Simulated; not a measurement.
# MgCu2SiS4: results and run times by method

The system is a crystal of composition MgCu2SiS4. A run at the r²SCAN level (8 atoms, 6×6×6 k mesh) took 30 s, on 2 threads of an Arm Neoverse V1.

Cell: 8 atoms, space group I-42m, edges of 6.381 Å, angles of 130°, 130° and 73.3°, 18.58 Å³ per atom. Single points with forces, stress and bands on a path, run with an electronic-structure code. Settings: a 6×6×6 k mesh; no spin polarisation. Each run used 2 threads of an Arm Neoverse V1.

| Method | Basis | Gap (eV) | Pressure (GPa) | Largest force (eV/Å) | Wall time |
| --- | --- | --- | --- | --- | --- |
| PBE | PAW, 420 eV | 1.67 | 2.0 | 0.136 | 14 s |
| r²SCAN | PAW, 500 eV | 2.12 | 0.0 | 0.006 | 30 s |

No ratio is drawn from the two times, since the runs differ in settings.

The r²SCAN run was launched with `dft run input.yaml --threads 2 --pin off --max-ram 3686MiB --backend cpu --events-out ev --progress --plain --runs-dir out`.

Each time is the wall time of a single run on a shared host, where other jobs can slow it. The program was a development build of December 2026, and later builds may differ in speed. Gaps are read on the k mesh, which can miss the band edges. Results belong to these settings; their convergence is not shown here.
